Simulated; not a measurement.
What PBE and B2PLYP cost for Mg2H2

Mg2H2 has 4 atoms, and is taken here with a charge of +1 and with spin multiplicity 2. A run at the B2PLYP/def2-QZVPP level (186 basis functions) needed 11 s, on 1 thread of an Arm Neoverse V2. Every run below took under a minute.

Neighbour distances: Mg–Mg 2.86 Å, Mg–H 1.90 Å. Single points, computed with an electronic-structure code. Hardware for each run: 1 thread of an Arm Neoverse V2.

Method   Basis                       Energy (hartree)  Correlation energy (hartree)  Wall time  Notes
BLYP     def2-QZVPP (186 functions)  −401.10225        –                             6.0 s      unrestricted
PBE      def2-QZVPP (186 functions)  −400.83681        –                             6.0 s      unrestricted
B97M-V   def2-QZVPP (186 functions)  −401.01865        –                             20 s       unrestricted
r²SCAN   def2-QZVPP (186 functions)  −401.03747        –                             11 s       unrestricted
HF       def2-QZVPP (186 functions)  −400.13759        –                             7.5 s      unrestricted
B3LYP    def2-QZVPP (186 functions)  −401.13527        –                             8.0 s      unrestricted
PBE0     def2-QZVPP (186 functions)  −400.87400        –                             7.0 s      unrestricted
ωB97M-V  def2-QZVPP (186 functions)  −401.04527        –                             24 s       unrestricted
B2PLYP   def2-QZVPP (186 functions)  −400.85625        –                             11 s       10 frozen orbitals; unrestricted
MP2      cc-pVDZ (46 functions)      −400.18518        −0.06689                      1.9 s      2 frozen orbitals; unrestricted; also forces
RPA@PBE  cc-pVDZ (46 functions)      −400.26601        −0.15843                      1.6 s      10 frozen orbitals; unrestricted
full CI  cc-pVDZ (46 functions)      −400.19808        –                             8.5 s      10 frozen orbitals; restricted open-shell

No ratio to PBE/def2-QZVPP is drawn for the higher levels, because of different settings or searches for a lower state.

The B2PLYP/def2-QZVPP run was launched with:
    dft run in.yaml --threads 1 --pin off --events-out ev --progress --plain --max-ram 2393MiB

Each time is the wall time of a single run on a shared host, where other jobs can slow it. The times of the program are those of a development build of December 2026. Unless noted, its times include a search for a lower state from other starts. Results belong to these settings; their convergence is not shown here.
